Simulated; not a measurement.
What HF and r²SCAN cost for InSiNH8O3

InSiNH8O3 has 14 atoms, and is taken here as neutral and with spin multiplicity 1. A run at the r²SCAN-D4/def2-SVP level (140 basis functions) took 4.5 s, on 2 threads of an Arm Neoverse V1. Every run below took under ten seconds.

Neighbour distances include: In–O 2.54 Å, Si–O 1.56 to 1.70 Å, Si–H 1.47 to 1.48 Å, O–H 0.95 to 0.99 Å. No bond of normal length joins InSiH3O2, NH3 and H2O, which come within 1.65 Å. Single points, run with an electronic-structure code. Each run used 2 threads of an Arm Neoverse V1.

Method     Basis                     Energy (hartree)  HOMO–LUMO gap (eV)  Wall time  Notes
r²SCAN-D4  def2-SVP (140 functions)  −764.58488        4.50                4.5 s      no search from other starts; core potential
HF         STO-3G (64 functions)     −6248.32742       –                   0.87 s

No cost ratio is given, since the runs differ in settings.

The r²SCAN-D4/def2-SVP run was launched with:
    dft run input.yaml --threads 2 --pin off --max-ram 6090MiB --events-out events.jsonl --progress --plain --runs-dir runs

Times are wall-clock times, each measured once on a shared host, where other jobs can slow it. The program was a development build of December 2026, and later builds may differ in speed. Unless noted, its times include a search for a lower state from other starts. Results belong to these settings; their convergence is not shown here.
